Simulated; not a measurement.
# BaAg2S2 at 3 levels of theory: results, times and hardware

The system is a crystal of composition BaAg2S2. A run at the HSE06 level (5 atoms, 6×6×2 k mesh) took 57 s, on one NVIDIA H100 GPU and 2 threads of an AMD EPYC 7R13 (Zen 3). Every run below took under five minutes.

Cell: 5 atoms, space group P-3m1, edges of 4.384, 4.384 and 7.243 Å, angles of 90°, 90° and 120°, 24.12 Å³ per atom. Single points with bands on a path, computed with an electronic-structure code. Settings: no spin polarisation.

| Method | Basis | k mesh | Gap (eV) | Pressure (GPa) | Largest force (eV/Å) | Wall time | Hardware | Notes |
| --- | --- | --- | --- | --- | --- | --- | --- | --- |
| PBE | PAW, 420 eV | 6×6×4 | 0.93 | – | – | 9.8 s | 2 threads, AMD EPYC 7R13 (Zen 3) | also fields on a grid and Wannier functions |
| r²SCAN | PAW, 500 eV | 6×6×4 | 1.37 | – | – | 16 s | 2 threads, AMD EPYC 7R13 (Zen 3) | also Wannier functions |
| HSE06 | PAW, 420 eV | 6×6×2 | 1.96 | 0.3 | 0.082 | 57 s | 1 × NVIDIA H100 + 2 threads, AMD EPYC 7R13 (Zen 3) | also forces and stress |

No ratio to PBE is drawn for r²SCAN or HSE06, since the runs differ in hardware or settings.

Starting cell: 5 atoms, space group P-3m1, edges of 4.348, 4.348 and 7.132 Å, angles of 90°, 90° and 120°, 23.36 Å³ per atom. Relaxation of cell and atoms, computed with an electronic-structure code. Further output: DOS, Bader charges, populations and fields on a grid. Settings: plane waves to 500 eV with PAW; a 7×7×4 k mesh; no spin polarisation; started from an earlier run. r²SCAN took 61 s on 2 threads of an Arm Neoverse V2. Result: relaxed volume 24.11 Å³/atom, gap 1.38 eV.

The r²SCAN (relaxation) run was launched with `dft run input.yaml --threads 2 --pin off --max-ram 3584MiB --backend cpu --events-out ev --progress --plain --runs-dir out`.

Each time is the wall time of a single run on a shared host, where other jobs can slow it. Other jobs may have used the GPU too. The times of the program are those of a development build of December 2026. Gaps are read on the k mesh, which can miss the band edges. The results hold for the settings shown, and need not be converged.
